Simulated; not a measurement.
# The cost of calculations on C5H9CuN2O

C5H9CuN2O has 18 atoms, and is taken here with a charge of +1 and with spin multiplicity 2. A run at the B2PLYP/pcseg-2 level (422 basis functions) needed 32 s, on one NVIDIA H100 GPU and 4 threads of an AMD EPYC 7R13 (Zen 3). Every run below took under a minute.

Neighbour distances include: Cu–O 1.85 Å, Cu–C 1.84 Å, C–N 1.32 to 1.59 Å, C–C 1.17 Å. The geometry need not be a minimum. Single point, computed with an electronic-structure code. Settings: pcseg-2 (422 functions); unrestricted; density fitting. B2PLYP (13 frozen orbitals) took 32 s on one NVIDIA H100 GPU and 4 threads of an AMD EPYC 7R13 (Zen 3). Result: energy −2020.42827 hartree.

Another geometry was used too. Neighbour distances include: Cu–O 1.76 Å, Cu–C 1.88 Å, C–N 1.26 to 1.61 Å, C–C 1.32 Å. The geometry need not be a minimum. Single point with forces, computed with an electronic-structure code. Settings: aug-pcseg-2 (656 functions); unrestricted. RPBE-D3(BJ)-ATM took 55 s on one NVIDIA H100 GPU and 4 threads of an AMD EPYC 7R13 (Zen 3). Result: energy −2021.11081 hartree.

The B2PLYP/pcseg-2 run was launched with `dft run in.yaml --threads 4 --pin off --events-out ev --progress --plain --max-ram 66560MiB --backend cuda --devices 0, --max-vram 37GiB`.

Each time is the wall time of a single run on a shared host, where other jobs can slow it. Other jobs may have used the GPU too. The program was a development build of December 2026, and later builds may differ in speed. Unless noted, its times include a search for a lower state from other starts. The results hold for the settings shown, and need not be converged.
